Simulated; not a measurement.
# The cost of calculations on GeSbH3F

GeSbH3F (SMILES [F][GeH]=[SbH2+]) has 6 atoms, and is taken here with a charge of +1 and with spin multiplicity 1. A run at the CCSD(T)/def2-TZVP level (147 basis functions) needed 2.3 min, on 1 thread of an Intel Xeon at 2.5 GHz (Skylake/Cascade Lake). Every run below took under five minutes.

Neighbour distances: Ge–Sb 2.65 Å, Ge–F 1.71 Å, Sb–H 1.72 Å, Ge–H 1.55 Å. Single points, run with an electronic-structure code. Settings: core potential. Each one ran with 1 thread of an Intel Xeon at 2.5 GHz (Skylake/Cascade Lake).

| Method | Basis | Energy (hartree) | Correlation energy (hartree) | HOMO–LUMO gap (eV) | Wall time | Notes |
| --- | --- | --- | --- | --- | --- | --- |
| PBE0 | def2-TZVPD (177 functions) | −2418.32597 | – | 4.98 | 18 s | also forces |
| CCSD(T) | def2-TZVP (147 functions) | −2416.45890 | −0.85005 | – | 2.3 min | 14 frozen orbitals |

No cost ratio is given, since the runs differ in settings.

Another geometry was used too. Neighbour distances: Ge–Sb 2.76 Å, Ge–F 1.75 Å, Sb–H 1.70 to 1.71 Å, Ge–H 1.61 Å. Single point, computed with an electronic-structure code. Settings: def2-SVP (87 functions); no search from other starts; core potential. r²SCAN-D4 took 3.9 s on 1 thread of an Intel Xeon at 2.5 GHz (Skylake/Cascade Lake). Result: energy −2418.31299 hartree, HOMO–LUMO gap 3.61 eV.

The CCSD(T)/def2-TZVP run was launched with `dft run input.yaml --threads 1 --pin off --max-ram 2610MiB --events-out events.jsonl --progress --plain --runs-dir runs`.

Times are wall-clock times, each measured once on a host shared with other jobs, which makes it rough. The times of the program are those of a development build of December 2026. Unless noted, its times include a search for a lower state from other starts. The results hold for the settings shown, and need not be converged.
